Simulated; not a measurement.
# What HF and r²SCAN cost for CH5BFLiSi

CH5BFLiSi has 10 atoms, and is taken here as neutral and with spin multiplicity 1. A run at the r²SCAN-D4/def2-SVP level (94 basis functions) needed 3.3 s, on 2 threads of an Intel Xeon at 2.5 GHz (Skylake/Cascade Lake). Every run below took under ten seconds.

Neighbour distances include: Si–F 1.65 Å, B–Si 1.92 Å, Li–Si 2.56 Å, B–C 1.57 Å. Single points, computed with an electronic-structure code. Each run used 2 threads of an Intel Xeon at 2.5 GHz (Skylake/Cascade Lake).

| Method | Basis | Energy (hartree) | Wall time | Notes |
| --- | --- | --- | --- | --- |
| r²SCAN-D4 | def2-SVP (94 functions) | −462.37541 | 3.3 s | no search from other starts |
| HF | STO-3G (34 functions) | −455.58373 | 0.35 s |  |

No ratio is drawn from the two times, since the runs differ in settings.

The r²SCAN-D4/def2-SVP run was launched with `dft run input.yaml --threads 2 --pin off --max-ram 4350MiB --events-out events.jsonl --progress --plain --runs-dir runs`.

Times are wall-clock times, each measured once on a shared host, where other jobs can slow it. The times of the program are those of a development build of December 2026. Unless noted, its times include a search for a lower state from other starts. The results hold for the settings shown, and need not be converged.
